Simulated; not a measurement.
# Timings for Mg3Y: PBE and r²SCAN

The system is a crystal of composition Mg3Y. A relaxation of cell and atoms at the r²SCAN level (4 atoms, 10×10×12 k mesh) needed 7.1 min, on 1 thread of an Arm Neoverse V2.

Starting cell: 4 atoms, space group P4/mmm, edges of 4.887, 4.887 and 4.220 Å, angles of 90°, 25.19 Å³ per atom. Relaxations of cell and atoms, computed with an electronic-structure code. Settings: a 10×10×12 k mesh; no spin polarisation.

| Method | Basis | Relaxed volume (Å³/atom) | Gap (eV) | Wall time | Hardware | Notes |
| --- | --- | --- | --- | --- | --- | --- |
| PBE | PAW, 420 eV | 25.45 | none | 73 s | 1 thread, Intel Xeon 6975P-C (Granite Rapids) |  |
| r²SCAN | PAW, 500 eV | 25.38 | none | 7.1 min | 1 thread, Arm Neoverse V2 | also fields on a grid |

No ratio is drawn from the two times, since the runs differ in hardware and settings.

The r²SCAN run was launched with `dft run input.yaml --threads 1 --pin off --max-ram 3072MiB --backend cpu --events-out ev --progress --plain --runs-dir out`.

Times are wall-clock times, each measured once on a host shared with other jobs, which makes it rough. The program was a development build of December 2026, and later builds may differ in speed. Results belong to these settings; their convergence is not shown here.
